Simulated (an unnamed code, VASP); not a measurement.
# What PBE and HSE06 cost for InP

The system is a slab of composition InP. A run at the HSE06 level (2 atoms, 6×6×1 k mesh) took 21 s in the unnamed code, on one NVIDIA H100 GPU and 2 threads of an AMD EPYC 7R13 (Zen 3).

Cell: 2 atoms, edges of 4.196, 4.196 and 24.600 Å, angles of 90°, 90° and 120°. Single points with forces, stress and bands on a path, computed with the unnamed code. Settings: no spin polarisation.

| Method | Basis | k mesh | Gap (eV) | Largest force (eV/Å) | Wall time | Hardware | Notes |
| --- | --- | --- | --- | --- | --- | --- | --- |
| PBE | PAW, 420 eV | 12×12×1 | 1.02 | 0.126 | 8.9 s | 2 threads, AMD EPYC 7R13 (Zen 3) |  |
| r²SCAN | PAW, 500 eV | 12×12×1 | 1.46 | 0.006 | 16 s | 2 threads, AMD EPYC 7R13 (Zen 3) | also fields on a grid |
| HF | PAW, 420 eV | 6×6×1 | 7.02 | 0.259 | 30 s | 1 × NVIDIA H100 + 2 threads, AMD EPYC 7R13 (Zen 3) |  |
| HSE06 | PAW, 420 eV | 6×6×1 | 1.86 | 0.043 | 21 s | 1 × NVIDIA H100 + 2 threads, AMD EPYC 7R13 (Zen 3) |  |
| PBE0 | PAW, 420 eV | 6×6×1 | 2.52 | 0.056 | 26 s | 1 × NVIDIA H100 + 2 threads, AMD EPYC 7R13 (Zen 3) |  |

No ratio to PBE is drawn for r²SCAN, HSE06 or PBE0, since the runs differ in hardware or settings.

The cell is the same as above. Single points with forces and stress, computed with VASP 6.6.1. Settings: a 6×6×1 k mesh; no spin polarisation.

| Method | Basis | Gap (eV) | Largest force (eV/Å) | Hardware |
| --- | --- | --- | --- | --- |
| PBE | PAW (In_d, P), 400 eV | 1.03 | 0.133 | 1 MPI rank, Intel Xeon 6975P-C (Granite Rapids) |
| r²SCAN | PAW (In_d, P), 440 eV | 1.46 | 0.009 | 1 MPI rank, Intel Xeon (Emerald Rapids) |
| PBE0 | PAW (In_d, P), 400 eV | 2.55 | 0.054 | 1 MPI rank, Intel Xeon |

The gap is 1.52 eV wider with PBE0 than with PBE.

The starting cell is the same as above. Relaxation of the atoms and part of the cell, computed with the unnamed code. Further output: fields on a grid. Settings: plane waves to 420 eV with PAW; a 6×6×1 k mesh; no spin polarisation. HSE06 took 70 s on one NVIDIA H100 GPU and 2 threads of an AMD EPYC 7R13 (Zen 3). Result: gap 1.80 eV.

Another structure of this composition, at the start: 2 atoms, edges of 4.220, 4.220 and 24.600 Å, angles of 90°, 90° and 120°. Relaxations of the atoms and part of the cell, computed with the unnamed code. Settings: a 6×6×1 k mesh; no spin polarisation. Each one ran with one NVIDIA H100 GPU and 2 threads of an AMD EPYC 7R13 (Zen 3).

| Method | Basis | Gap (eV) | Wall time |
| --- | --- | --- | --- |
| LDA | PAW, 420 eV | 1.16 | 18 s |
| r²SCAN | PAW, 500 eV | 1.46 | 6.9 s |

No cost ratio is given, since the runs differ in settings.

Each step of the PBE0 (VASP) run was launched with `mpirun -np 1 vasp_std > vasp.out`.

Each time is the wall time of a single run on a shared host, where other jobs can slow it. Other jobs may have used the GPU too. The unnamed code was a development build of December 2026, and later builds may differ in speed. Gaps lie between the cell's highest filled and lowest empty level on the k mesh. Results belong to these settings; their convergence is not shown here.
